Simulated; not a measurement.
Pd2Ag2: results and run times by method

Pd2Ag2 has 4 atoms, and is taken here with a charge of −1 and with spin multiplicity 2. A run at the RPA@PBE/def2-TZVPD level (160 basis functions) took 13 s, on 4 threads of an Arm Neoverse V1, building on an earlier run.

Neighbour distances: Pd–Ag 2.60 to 2.76 Å, Pd–Pd 2.51 Å. Single points, computed with an electronic-structure code. Settings: unrestricted; no search from other starts; core potential. Each one ran with 4 threads of an Arm Neoverse V1.

Method          Basis                        Energy (hartree)  Correlation energy (hartree)  Wall time  Notes
BLYP-D4         def2-TZVPD (160 functions)   −549.83440        –                             9.1 s      started from an earlier run
PBE-D3(BJ)-ATM  def2-mTZVPP (132 functions)  −550.00687        –                             2.7 s
r²SCAN-D4       def2-TZVPD (160 functions)   −550.10895        –                             20 s       started from an earlier run
B3LYP-D4        def2-TZVPD (160 functions)   −550.12454        –                             21 s       started from an earlier run
PBE0-D4         def2-TZVPD (160 functions)   −549.87600        –                             14 s       started from an earlier run
r²SCAN0-D4      def2-TZVPD (160 functions)   −549.90786        –                             27 s       started from an earlier run
B2PLYP          def2-TZVPD (160 functions)   −549.32124        –                             30 s       no frozen orbitals; started from an earlier run
MP2             def2-TZVPD (160 functions)   −548.31001        −1.96550                      16 s       no frozen orbitals; started from an earlier run
RPA@PBE         def2-TZVPD (160 functions)   −548.84235        −2.63751                      13 s       no frozen orbitals; started from an earlier run

No ratio to PBE-D3(BJ)-ATM/def2-mTZVPP is drawn for the higher levels, since the runs differ in settings. The highest filled level lies above zero in at least one run, where the extra charge is then held only by the finite basis. ⟨S²⟩ of the unrestricted determinant reaches 1.29, against 0.75 for a pure spin state.

The RPA@PBE/def2-TZVPD run was launched with:
    dft run in.yaml --threads 4 --pin off --events-out ev --progress --plain --max-ram 3916MiB

Each time is the wall time of a single run on a host shared with other jobs, which makes it rough. The program was a development build of December 2026, and later builds may differ in speed. The results hold for the settings shown, and need not be converged.
